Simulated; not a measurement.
# Na4Al3Si3O12Cl: results and run times by method

The system is a periodic cell of composition Na4Al3Si3O12Cl. A run at the r²SCAN level (23 atoms, 4×4×4 k mesh) needed 3.8 min, on 1 thread of an Arm Neoverse V1. Every run below took under five minutes.

Cell: 23 atoms, space group C2, edges of 7.784, 7.784 and 8.963 Å, angles of 125.1°, 125.1° and 70.5°, 15.80 Å³ per atom. Single points with forces, stress, populations and field gradients, run with an electronic-structure code. Settings: a 4×4×4 k mesh; no spin polarisation. Each one ran with 1 thread of an Arm Neoverse V1.

| Method | Basis | Gap (eV) | Pressure (GPa) | Largest force (eV/Å) | Wall time |
| --- | --- | --- | --- | --- | --- |
| PBE | PAW, 420 eV | 4.34 | 0.0 | 0.109 | 2.1 min |
| r²SCAN | PAW, 500 eV | 4.90 | −3.4 | 0.400 | 3.8 min |

No ratio is drawn from the two times, since the runs differ in settings.

The r²SCAN run was launched with `dft run input.yaml --threads 1 --pin off --max-ram 2560MiB --backend cpu --events-out ev --progress --plain --runs-dir out`.

Times are wall-clock times, each measured once on a shared host, where other jobs can slow it. The times of the program are those of a development build of December 2026. Gaps are read on the k mesh, which can miss the band edges. The results hold for the settings shown, and need not be converged.
